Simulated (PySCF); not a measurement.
# What BP86 and M06-L cost for C5H7O2Sm

C5H7O2Sm has 15 atoms, and is taken here as neutral and with spin multiplicity 1. A run at the M06-L level (166 basis functions) needed 54 s in PySCF, on 4 threads of an Intel Xeon at 2.5 GHz (Skylake/Cascade Lake), building on an earlier run. Every run below took under a minute.

Neighbour distances include: Sm–O 2.09 Å, Sm–C 2.75 to 2.76 Å, C–C 1.41 to 1.42 Å, O–H 0.96 Å. Single points with forces, run with PySCF 2.14.0. Settings: Sm lcecp-1-SVP with ECP51, C def2-SVP, H def2-SVP, O def2-SVP (166 functions); density fitting; 5 f electrons in the core, outside the multiplicity; started from an earlier run. Each run used 4 threads of an Intel Xeon at 2.5 GHz (Skylake/Cascade Lake).
- BP86: 36 s; energy −379.86994 hartree, HOMO–LUMO gap 3.53 eV, dipole 1.09 D
- M06-L: 54 s; energy −379.76502 hartree, HOMO–LUMO gap 4.43 eV, dipole 1.30 D

No ratio is drawn from the two times, because of a start from an earlier run.

The M06-L run was launched with `OMP_NUM_THREADS=4 python run.py`.

Each time is the wall time of a single run on a shared host, where other jobs can slow it. Results belong to these settings; their convergence is not shown here.
